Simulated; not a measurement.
# Ti2ReAl: results and run times by method

The system is a crystal of composition Ti2ReAl. A relaxation of cell and atoms at the r²SCAN level (4 atoms, 12×12×12 k mesh) took 52 s, on 1 thread of an Arm Neoverse V2. Every run below took under a minute.

Starting cell: 4 atoms, space group Fm-3m, edges of 4.434 Å, angles of 60°, 15.41 Å³ per atom. Relaxations of cell and atoms, run with an electronic-structure code. Settings: a 12×12×12 k mesh; no spin polarisation.
- PBE (plane waves to 420 eV with PAW): 29 s on 1 thread of an Arm Neoverse V1; relaxed volume 15.56 Å³/atom, no gap
- r²SCAN (plane waves to 500 eV with PAW): 52 s on 1 thread of an Arm Neoverse V2; relaxed volume 15.38 Å³/atom, no gap

No ratio is drawn from the two times, since the runs differ in hardware and settings.

The r²SCAN run was launched with `dft run input.yaml --threads 1 --pin off --max-ram 2560MiB --backend cpu --events-out ev --progress --plain --runs-dir out`.

Each time is the wall time of a single run on a shared host, where other jobs can slow it. The times of the program are those of a development build of December 2026. The results hold for the settings shown, and need not be converged.
